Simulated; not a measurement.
W4Si5: results and run times by method

W4Si5 has 9 atoms, and is taken here as neutral and with spin multiplicity 1. A run at the RPA@PBE/def2-TZVP level (345 basis functions) took 66 s, on 4 threads of an Intel Xeon at 2.5 GHz, building on an earlier run. Every run below took under five minutes.

Neighbour distances: W–W 2.41 to 3.80 Å, W–Si 2.45 to 2.55 Å, Si–Si 2.37 to 2.58 Å. Single points, computed with an electronic-structure code. Settings: def2-TZVP (345 functions); no search from other starts; core potential; started from an earlier run. Hardware for each run: 4 threads of an Intel Xeon at 2.5 GHz.

Method     Energy (hartree)  Correlation energy (hartree)  HOMO–LUMO gap (eV)  Wall time  Notes
PBE-D4     −1715.44479       –                             0.52                24 s
r²SCAN-D4  −1715.92474       –                             0.72                52 s
PBE0-D4    −1715.26823       –                             1.81                80 s
MP2        −1712.65153       −2.80201                      –                   1.7 min    25 frozen orbitals
RPA@PBE    −1712.97517       −3.28373                      –                   66 s       25 frozen orbitals

No ratio to PBE-D4 is drawn for the higher levels, because of a start from an earlier run.

The RPA@PBE run was launched with:
    dft run in.yaml --threads 4 --pin off --events-out ev --progress --plain --max-ram 6963MiB

Each time is the wall time of a single run on a host shared with other jobs, which makes it rough. The times of the program are those of a development build of December 2026. The results hold for the settings shown, and need not be converged.
